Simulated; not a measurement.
# How long does CCSD(T) take for C3H11SbSi?

C3H11SbSi (SMILES C[CH](C)[SbH][SiH3]) has 16 atoms, and is taken here as neutral and with spin multiplicity 1. A run at the CCSD(T)/def2-SVP level (141 basis functions) needed 31 s, on 4 threads of an Arm Neoverse V2.

Neighbour distances include: Si–Sb 2.57 Å, C–Sb 2.19 Å, C–C 1.52 Å, Sb–H 1.71 Å. Single points, computed with an electronic-structure code. Settings: core potential. Each one ran with 4 threads of an Arm Neoverse V2.

| Method | Basis | Energy (hartree) | Correlation energy (hartree) | HOMO–LUMO gap (eV) | Dipole (D) | Wall time | Notes |
| --- | --- | --- | --- | --- | --- | --- | --- |
| LDA | def2-TZVPP (339 functions) | −648.02891 | – | 4.51 | – | 2.8 s |  |
| BLYP-D4 | def2-TZVPP (339 functions) | −650.62011 | – | 4.56 | – | 4.8 s |  |
| B97M-V | def2-TZVPP (339 functions) | −650.65888 | – | 4.87 | – | 20 s |  |
| r²SCAN-D4 | def2-TZVPP (339 functions) | −650.72233 | – | 5.01 | 1.19 | 11 s | also forces |
| HSE06-D4 | def2-TZVPP (339 functions) | −650.45655 | – | 5.54 | – | 8.5 s |  |
| LC-ωPBE | def2-TZVPP (339 functions) | −650.59964 | – | 10.69 | – | 6.0 s |  |
| PBE0-D4 | def2-TZVPP (339 functions) | −650.47405 | – | 6.29 | – | 7.5 s |  |
| B2PLYP | def2-TZVPP (339 functions) | −650.27527 | – | – | – | 16 s | 12 frozen orbitals |
| MP2 | def2-TZVPP (339 functions) | −649.26782 | −1.02617 | – | – | 11 s | 12 frozen orbitals |
| RPA@PBE | def2-TZVPP (339 functions) | −649.86050 | −1.68297 | – | – | 16 s | 12 frozen orbitals |
| CCSD(T) | def2-SVP (141 functions) | −648.77077 | −0.76970 | – | – | 31 s | 12 frozen orbitals |

At the same numerical settings on the same kind of machine, B2PLYP/def2-TZVPP took about 5.6 times as long as LDA/def2-TZVPP, MP2/def2-TZVPP about 4.0 times and RPA@PBE/def2-TZVPP about 5.8 times. No ratio to LDA/def2-TZVPP is drawn for r²SCAN-D4/def2-TZVPP or CCSD(T)/def2-SVP, since the runs differ in settings.

The CCSD(T)/def2-SVP run was launched with `dft run in.yaml --threads 4 --pin off --events-out ev --progress --plain --max-ram 11315MiB`.

Times are wall-clock times, each measured once on a host shared with other jobs, which makes it rough. The program was a development build of December 2026, and later builds may differ in speed. Unless noted, its times include a search for a lower state from other starts. The results hold for the settings shown, and need not be converged.
